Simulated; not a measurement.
# Timings for Si2H2ClF: r²SCAN, CCSD(T) and more

Si2H2ClF (SMILES F[Si][SiH2]Cl) has 6 atoms, and is taken here as neutral and with spin multiplicity 1. A run at the CCSD(T)/def2-TZVP level (154 basis functions) finished in 62 s, on 1 thread of an Intel Xeon at 2.5 GHz (Skylake/Cascade Lake).

Neighbour distances: Si–Cl 2.07 Å, Si–Si 2.29 Å, Si–F 1.65 Å, Si–H 1.47 to 1.48 Å. Single points, computed with an electronic-structure code. Each run used 1 thread of an Intel Xeon at 2.5 GHz (Skylake/Cascade Lake).

| Method | Basis | Energy (hartree) | HOMO–LUMO gap (eV) | Wall time | Notes |
| --- | --- | --- | --- | --- | --- |
| r²SCAN-D4 | def2-SVP (78 functions) | −1139.72790 | 2.00 | 7.5 s | no search from other starts |
| HF | STO-3G (34 functions) | −1125.01322 | – | 1.3 s |  |

No cost ratio is given, since the runs differ in settings. A busy host probably lengthened the run of r²SCAN-D4/def2-SVP.

Another geometry was used too. Neighbour distances: Si–Cl 2.09 Å, Si–Si 2.43 Å, Si–F 1.65 Å, Si–H 1.49 Å. Single point, run with an electronic-structure code. Settings: def2-TZVP (154 functions). CCSD(T) (16 frozen orbitals) took 62 s on 1 thread of an Intel Xeon at 2.5 GHz (Skylake/Cascade Lake). Result: energy −1138.81332 hartree, correlation energy −0.71450 hartree.

The CCSD(T)/def2-TZVP run was launched with `dft run input.yaml --threads 1 --pin off --max-ram 2610MiB --events-out events.jsonl --progress --plain --runs-dir runs`.

Each time is the wall time of a single run on a shared host, where other jobs can slow it. The times of the program are those of a development build of December 2026. Unless noted, its times include a search for a lower state from other starts. The results hold for the settings shown, and need not be converged.
